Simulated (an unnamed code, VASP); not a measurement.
# Ga3Si6P3 at 2 levels of theory: results, times and hardware

The system is an interface cell of composition Ga3Si6P3. A run at the HSE06 level (12 atoms, 4×3×1 k mesh) took 16 min in VASP, with 1 MPI rank on an AMD EPYC (Zen 5).

Cell: 12 atoms, edges of 3.842, 5.433 and 11.549 Å, angles of 90°. Single points with forces and stress, run with VASP 6.6.1. Settings: plane waves to 400 eV with PAW (Ga_d, P, Si); no spin polarisation.

| Method | k mesh | Gap (eV) | Largest force (eV/Å) | Wall time | Hardware | Notes |
| --- | --- | --- | --- | --- | --- | --- |
| PBEsol | 6×4×2 | 0.75 | 0.009 | 2.2 min | 1 MPI rank, Intel Xeon (Emerald Rapids) | also fields on a grid |
| HSE06 | 4×3×1 | 1.52 | 0.136 | 16 min | 1 MPI rank, AMD EPYC (Zen 5) | PRECFOCK = Fast |

No ratio is drawn from the two times, since the runs differ in hardware and settings. The time of HSE06 includes a first step with PBE, which took 45 s.

The cell is the same as above. Single point with forces, populations and analysis of states, run with the unnamed code. Settings: plane waves to 420 eV with PAW; a 4×3×1 k mesh; no spin polarisation. HSE06 result: gap 1.51 eV, largest force 0.118 eV/Å.

Each step of the HSE06 (VASP) run was launched with `mpirun -np 1 vasp_std > vasp.out`.

Times are wall-clock times, each measured once on a shared host, where other jobs can slow it. Gaps lie between the cell's highest filled and lowest empty level on the k mesh. The results hold for the settings shown, and need not be converged.
